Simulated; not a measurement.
Timings for Mg5Se5: PBE, PBE0 and more

Mg5Se5 has 10 atoms, and is taken here as neutral and with spin multiplicity 3, which need not be its ground state. A run at the PBE0-D4/def2-SVP level (250 basis functions) needed 1.7 min, on 4 threads of an Arm Neoverse V1. Every run below took under five minutes.

Neighbour distances: Mg–Se 2.42 Å. Single points, run with an electronic-structure code. Settings: def2-SVP (250 functions); unrestricted; no search from other starts. Each one ran with 4 threads of an Arm Neoverse V1.

Method     Energy (hartree)  Wall time  Notes
PBE-D4     −13004.37491      22 s       started from an earlier run
r²SCAN-D4  −13006.64707      61 s       started from an earlier run
PBE0-D4    −13004.83848      1.7 min

No ratio to PBE-D4 is drawn for r²SCAN-D4 or PBE0-D4, because of different settings or a start from an earlier run.

The PBE0-D4 run was launched with:
    dft run in.yaml --threads 4 --pin off --events-out ev --progress --plain --max-ram 6963MiB

Each time is the wall time of a single run on a shared host, where other jobs can slow it. The program was a development build of December 2026, and later builds may differ in speed. The results hold for the settings shown, and need not be converged.
